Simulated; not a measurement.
# Si3NH10: results and run times by method

Si3NH10 (SMILES [SiH3][NH+]([SiH3])[SiH3]) has 14 atoms, and is taken here with a charge of +1 and with spin multiplicity 1. A run at the MP2/def2-TZVPP level (297 basis functions) took 6.6 s, on 2 threads of an Arm Neoverse V2. Every run below took under a minute.

Neighbour distances: Si–N 1.89 Å, Si–H 1.48 Å, N–H 1.03 Å. Single points, computed with an electronic-structure code. Each one ran with 2 threads of an Arm Neoverse V2.

| Method | Basis | Energy (hartree) | Correlation energy (hartree) | HOMO–LUMO gap (eV) | Wall time | Notes |
| --- | --- | --- | --- | --- | --- | --- |
| PBE0 | def2-TZVPD (256 functions) | −928.63580 | – | 8.68 | 10 s | also forces |
| MP2 | def2-TZVPP (297 functions) | −927.54156 | −0.59270 | – | 6.6 s | 16 frozen orbitals |
| CCSD(T) | def2-SVP (118 functions) | −927.13507 | −0.56506 | – | 6.9 s | 16 frozen orbitals |

No ratio to PBE0/def2-TZVPD is drawn for MP2/def2-TZVPP or CCSD(T)/def2-SVP, since the runs differ in settings.

Another geometry was used too. Neighbour distances: Si–N 1.86 Å, Si–H 1.45 to 1.46 Å, N–H 1.02 Å. Single point, computed with an electronic-structure code. Settings: def2-SVP (118 functions); no search from other starts. r²SCAN-D4 took 2.1 s on 2 threads of an Arm Neoverse V2. Result: energy −928.58607 hartree.

The MP2/def2-TZVPP run was launched with `dft run input.yaml --threads 2 --pin off --max-ram 4350MiB --events-out events.jsonl --progress --plain --runs-dir runs`.

Each time is the wall time of a single run on a host shared with other jobs, which makes it rough. The program was a development build of December 2026, and later builds may differ in speed. Unless noted, its times include a search for a lower state from other starts. The results hold for the settings shown, and need not be converged.
